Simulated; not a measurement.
LiNH: results and run times by method

LiNH has 3 atoms, and is taken here with a charge of +1 and with spin multiplicity 3, which need not be its ground state. A run at the CCSD(T)/def2-QZVPP level (122 basis functions) needed 2.1 s, on 4 threads of an Arm Neoverse V1. Every run below took under ten seconds.

Neighbour distances: Li–N 1.69 Å, N–H 1.01 Å. Single points, run with an electronic-structure code. Settings: def2-QZVPP (122 functions); unrestricted.

Method   Energy (hartree)  Correlation energy (hartree)  Wall time  Hardware                    Notes
BLYP     −62.54290         –                             2.0 s      1 thread, Arm Neoverse V1
PBE      −62.46363         –                             1.8 s      1 thread, Arm Neoverse V1
B97M-V   −62.57527         –                             6.5 s      1 thread, Arm Neoverse V1
r²SCAN   −62.52847         –                             3.1 s      1 thread, Arm Neoverse V1
HF       −62.25452         –                             0.48 s     1 thread, Arm Neoverse V1
B3LYP    −62.56793         –                             2.2 s      1 thread, Arm Neoverse V1
PBE0     −62.47828         –                             1.8 s      1 thread, Arm Neoverse V1
ωB97M-V  −62.53259         –                             5.5 s      1 thread, Arm Neoverse V1
B2PLYP   −62.50907         –                             2.7 s      1 thread, Arm Neoverse V1   2 frozen orbitals
CCSD(T)  −62.41976         −0.16524                      2.1 s      4 threads, Arm Neoverse V1  2 frozen orbitals

No ratio to PBE is drawn for the higher levels, because of different hardware or searches for a lower state.

The CCSD(T) run was launched with:
    dft run in.yaml --threads 4 --pin off --events-out ev --progress --plain --max-ram 9574MiB

Each time is the wall time of a single run on a host shared with other jobs, which makes it rough. The program was a development build of December 2026, and later builds may differ in speed. Unless noted, its times include a search for a lower state from other starts. Results belong to these settings; their convergence is not shown here.
